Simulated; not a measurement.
# What PBE and CCSDT(Q) cost for H2Te

H2Te has 3 atoms, and is taken here with a charge of −1 and with spin multiplicity 2. A run at the CCSDT(Q)/def2-SVPD level (51 basis functions) took 33 s, on 1 thread of an Arm Neoverse V1. Every run below took under a minute.

Neighbour distances: Te–H 1.85 Å. Single points, computed with an electronic-structure code. Settings: core potential. Hardware for each run: 1 thread of an Arm Neoverse V1.

| Method | Basis | Energy (hartree) | Correlation energy (hartree) | Wall time | Notes |
| --- | --- | --- | --- | --- | --- |
| PBE | def2-SVPD (51 functions) | −269.17693 | – | 1.1 s | unrestricted |
| r²SCAN | def2-SVPD (51 functions) | −269.29057 | – | 3.0 s | unrestricted; also forces |
| HF | def2-SVPD (51 functions) | −268.10297 | – | 1.2 s | unrestricted |
| B3LYP | def2-SVPD (51 functions) | −269.28311 | – | 1.6 s | unrestricted |
| r²SCAN0 | def2-SVPD (51 functions) | −269.26138 | – | 3.5 s | unrestricted |
| r²SCANh | def2-SVPD (51 functions) | −269.27876 | – | 3.2 s | unrestricted |
| B2PLYP | def2-SVPD (51 functions) | −268.89090 | – | 1.9 s | 9 frozen orbitals; unrestricted |
| RPA@PBE | def2-SVPD (51 functions) | −268.33775 | −0.25148 | 1.6 s | 9 frozen orbitals; unrestricted |
| CCSD(T) | def2-SVPD (51 functions) | −268.28161 | −0.17864 | 12 s | 4 frozen orbitals; unrestricted; no search from other starts; also forces |
| CCSDT | def2-SVP (36 functions) | −268.25092 | −0.16728 | 12 s | 4 frozen orbitals; restricted open-shell; scalar-relativistic |
| CCSDT(Q) | def2-SVPD (51 functions) | −268.26218 | −0.15920 | 33 s | 9 frozen orbitals; unrestricted |

No ratio to PBE/def2-SVPD is drawn for the higher levels, because of different settings or searches for a lower state. The highest filled level lies above zero in at least one run, where the extra charge is then held only by the finite basis.

Another geometry was used too. Neighbour distances: Te–H 1.81 to 1.85 Å. The geometry need not be a minimum. Single points, run with an electronic-structure code. Settings: core potential. Each run used 1 thread of an Arm Neoverse V1.

| Method | Basis | Energy (hartree) | Correlation energy (hartree) | Wall time | Notes |
| --- | --- | --- | --- | --- | --- |
| PBE | def2-SVPD (51 functions) | −269.17649 | – | 1.0 s | unrestricted |
| MP2 | def2-mTZVP (42 functions) | −268.21460 | −0.12253 | 1.9 s | 9 frozen orbitals; restricted open-shell; scalar-relativistic; also forces |

No cost ratio is given, since the runs differ in settings. The highest filled level lies above zero in at least one run, where the extra charge is then held only by the finite basis.

The CCSDT(Q)/def2-SVPD run was launched with `dft run in.yaml --threads 1 --pin off --events-out ev --progress --plain --max-ram 2393MiB`.

Times are wall-clock times, each measured once on a host shared with other jobs, which makes it rough. The times of the program are those of a development build of December 2026. Unless noted, its times include a search for a lower state from other starts. The results hold for the settings shown, and need not be converged.
